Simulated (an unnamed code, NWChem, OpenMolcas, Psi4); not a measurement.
# What PBE and CCSD(T) cost for C4H8O

C4H8O (SMILES C=COCC) has 13 atoms, and is taken here as neutral and with spin multiplicity 1. A run at the CCSD(T)/cc-pVDZ level (110 basis functions) took 2.0 min in the unnamed code, on 1 thread of an Arm Neoverse N1. Every run below took under ten minutes.

Neighbour distances: C–O 1.34 to 1.42 Å, C–C 1.33 to 1.51 Å, C–H 1.08 to 1.10 Å. Single points, run with the unnamed code.

| Method | Basis | Energy (hartree) | Correlation energy (hartree) | HOMO–LUMO gap (eV) | Wall time | Hardware | Notes |
| --- | --- | --- | --- | --- | --- | --- | --- |
| PBE | cc-pVDZ (110 functions) | −232.13758 | – | 5.49 | 18 s | 1 thread, Arm Neoverse N1 |  |
| revPBE | cc-pVDZ (110 functions) | −232.36774 | – | 5.51 | 19 s | 1 thread, Arm Neoverse N1 |  |
| r²SCAN | cc-pVDZ (110 functions) | −232.30461 | – | 5.95 | 32 s | 1 thread, Arm Neoverse N1 |  |
| HF | cc-pVDZ (110 functions) | −230.97491 | – | 14.39 | 8.7 s | 1 thread, Arm Neoverse N1 |  |
| B3LYP | cc-pVDZ (110 functions) | −232.44277 | – | 7.31 | 20 s | 1 thread, Arm Neoverse N1 |  |
| PBE0 | cc-pVDZ (110 functions) | −232.16735 | – | 7.79 | 21 s | 1 thread, Arm Neoverse N1 |  |
| ωB97M-V | cc-pVDZ (110 functions) | −232.32364 | – | 12.30 | 2.9 min | 1 thread, Arm Neoverse N1 |  |
| B2PLYP | cc-pVDZ (110 functions) | −232.18745 | – | – | 31 s | 1 thread, Arm Neoverse N1 | 5 frozen orbitals |
| MP2 | cc-pVDZ (110 functions) | −231.71437 | −0.73946 | – | 11 s | 1 thread, Arm Neoverse N1 | 5 frozen orbitals |
| RPA@PBE | cc-pVDZ (110 functions) | −232.13312 | −1.19967 | – | 37 s | 1 thread, Arm Neoverse N1 | 5 frozen orbitals |
| MRCISD+Q(8,8) | 6-31G (61 functions) | −231.38599 | – | – | 17 s | 1 thread, Arm Neoverse V1 |  |
| CCSD(T) | cc-pVDZ (110 functions) | −231.79430 | −0.81940 | – | 2.0 min | 1 thread, Arm Neoverse N1 | 5 frozen orbitals |

On like hardware and at like settings, B2PLYP/cc-pVDZ took about 1.8 times as long as PBE/cc-pVDZ, MP2/cc-pVDZ about 0.59 times and RPA@PBE/cc-pVDZ about 2.1 times. A ratio under one can come from fewer iterations or a quieter host. No ratio to PBE/cc-pVDZ is drawn for r²SCAN/cc-pVDZ, MRCISD+Q(8,8)/6-31G or CCSD(T)/cc-pVDZ, since the runs differ in hardware or settings. MP2/cc-pVDZ gives 90 % of the correlation energy of CCSD(T)/cc-pVDZ.

The geometry is the same as above. Single points, computed with Psi4 1.11. Settings: cc-pVDZ (110 functions).

| Method | Energy (hartree) | Correlation energy (hartree) | HOMO–LUMO gap (eV) | Dipole (D) | Hardware | Notes |
| --- | --- | --- | --- | --- | --- | --- |
| PBE | −232.13758 | – | 5.49 | 0.96 | 1 thread, Intel Xeon Platinum 8488C (Sapphire Rapids) | also forces |
| HF | −230.97491 | – | 14.39 | 0.94 | 1 thread, Intel Xeon Platinum 8259CL (Cascade Lake) |  |
| ωB97M-V | −232.32364 | – | 12.30 | 0.92 | 1 thread, AMD EPYC 7R43 (Zen 3) |  |
| B2PLYP | −232.18743 | – | – | – | 1 thread, Intel Xeon Platinum 8488C (Sapphire Rapids) | 5 frozen orbitals; density fitting for correlation |
| MP2 | −231.71437 | −0.73946 | – | – | 1 thread, Intel Xeon Platinum 8259CL (Cascade Lake) | 5 frozen orbitals |
| MP3 | −231.75923 | −0.78433 | – | – | 1 thread, AMD EPYC 9R14 (Zen 4) | 5 frozen orbitals |
| CCSD | −231.76966 | −0.79475 | – | – | 1 thread, Intel Xeon Platinum 8259CL (Cascade Lake) | 5 frozen orbitals |

MP2 gives 93 % of the correlation energy of CCSD.

The geometry is the same as above. Single points, run with NWChem 7.3.0. Settings: cc-pVDZ (110 functions).

| Method | Energy (hartree) | Correlation energy (hartree) | HOMO–LUMO gap (eV) | Dipole (D) | Hardware | Notes |
| --- | --- | --- | --- | --- | --- | --- |
| PBE | −232.13758 | – | – | – | 1 thread, Intel Xeon Platinum 8375C (Ice Lake) | also forces |
| r²SCAN | −232.30465 | – | 5.95 | 0.99 | 1 thread, AMD EPYC 7R43 (Zen 3) | also forces |
| HF | −230.97491 | – | 14.39 | 0.94 | 1 thread, Intel Xeon 6975P-C (Granite Rapids) | also forces |
| ωB97X | −232.37960 | – | 12.45 | 0.93 | 1 thread, AMD EPYC 7R43 (Zen 3) | also forces |
| B2PLYP | −232.18745 | – | – | – | 1 thread, AMD EPYC 7R43 (Zen 3) | 5 frozen orbitals |
| MP2 | −231.71437 | −0.73946 | – | – | 1 thread, AMD EPYC 9R45 (Zen 5) | 5 frozen orbitals; also forces |
| CCSD(T) | −231.79430 | −0.81940 | – | – | 1 thread, Intel Xeon Platinum 8488C (Sapphire Rapids) | 5 frozen orbitals |

MP2 gives 90 % of the correlation energy of CCSD(T).

The geometry is the same as above. Single points, run with OpenMolcas 26.06. Settings: cc-pVDZ (110 functions). Hardware for each run: 1 thread of an Arm Neoverse V1.

| Method | Energy (hartree) | Correlation energy (hartree) | HOMO–LUMO gap (eV) | Dipole (D) | Notes |
| --- | --- | --- | --- | --- | --- |
| PBE | −232.13758 | – | 5.49 | 0.96 | also forces |
| r²SCAN | −232.30461 | – | 5.95 | 0.99 | also forces |
| HF | −230.97491 | – | 14.39 | 0.94 | also forces |
| PBE0 | −232.16735 | – | 7.79 | 0.94 | also forces |
| B2PLYP | −232.18745 | – | – | – | 5 frozen orbitals |
| MP2 | −231.71437 | −0.73946 | – | – | 5 frozen orbitals |

The CCSD(T)/cc-pVDZ (unnamed code) run was launched with `dft run in.yaml --threads 1 --pin off --max-ram 3480MiB --events-out events.jsonl --progress --plain --runs-dir runs`.

Times are wall-clock times, each measured once on a shared host, where other jobs can slow it. The unnamed code was a development build of December 2026, and later builds may differ in speed. Unless noted, its times include a search for a lower state from other starts. The results hold for the settings shown, and need not be converged.
